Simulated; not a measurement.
What PBE and CCSD(T) cost for C6In

C6In has 7 atoms, and is taken here with a charge of +1 and with spin multiplicity 1. A run at the CCSD(T)/def2-TZVPP level (236 basis functions) needed 8.7 min, on 4 threads of an Arm Neoverse V2, building on an earlier run.

Neighbour distances: In–C 2.59 Å, C–C 1.33 to 1.69 Å. Single points, run with an electronic-structure code. Settings: no search from other starts. Each one ran with 4 threads of an Arm Neoverse V2.

Method      Basis                       Energy (hartree)  Correlation energy (hartree)  HOMO–LUMO gap (eV)  Wall time  Notes
PBE-D4      def2-TZVP (236 functions)   −417.97141        –                             1.44                2.7 s      core potential; started from an earlier run; also forces
r²SCAN-D4   def2-TZVP (236 functions)   −418.16546        –                             1.69                4.4 s      core potential; started from an earlier run
HF          STO-3G (57 functions)       −5906.60618       –                             8.08                0.35 s
HSE06-D4    def2-TZVP (236 functions)   −417.93985        –                             2.48                3.8 s      core potential; started from an earlier run
PBE0-D4     def2-TZVP (236 functions)   −417.95269        –                             3.24                4.4 s      core potential; started from an earlier run
r²SCANh-D4  def2-TZVP (236 functions)   −418.13306        –                             2.38                5.5 s      core potential; started from an earlier run
PBE-QIDH    def2-TZVP (236 functions)   −417.68361        –                             –                   6.5 s      10 frozen orbitals; core potential; started from an earlier run
MP2         def2-TZVP (236 functions)   −417.01537        −1.14879                      –                   4.4 s      10 frozen orbitals; core potential; started from an earlier run
CCSD(T)     def2-TZVPP (236 functions)  −417.06389        −1.19731                      –                   8.7 min    10 frozen orbitals; core potential; started from an earlier run

No ratio to PBE-D4/def2-TZVP is drawn for the higher levels, since the runs differ in settings.

The CCSD(T)/def2-TZVPP run was launched with:
    dft run in.yaml --threads 4 --pin off --events-out ev --progress --plain --max-ram 4787MiB

Each time is the wall time of a single run on a host shared with other jobs, which makes it rough. The program was a development build of December 2026, and later builds may differ in speed. The results hold for the settings shown, and need not be converged.
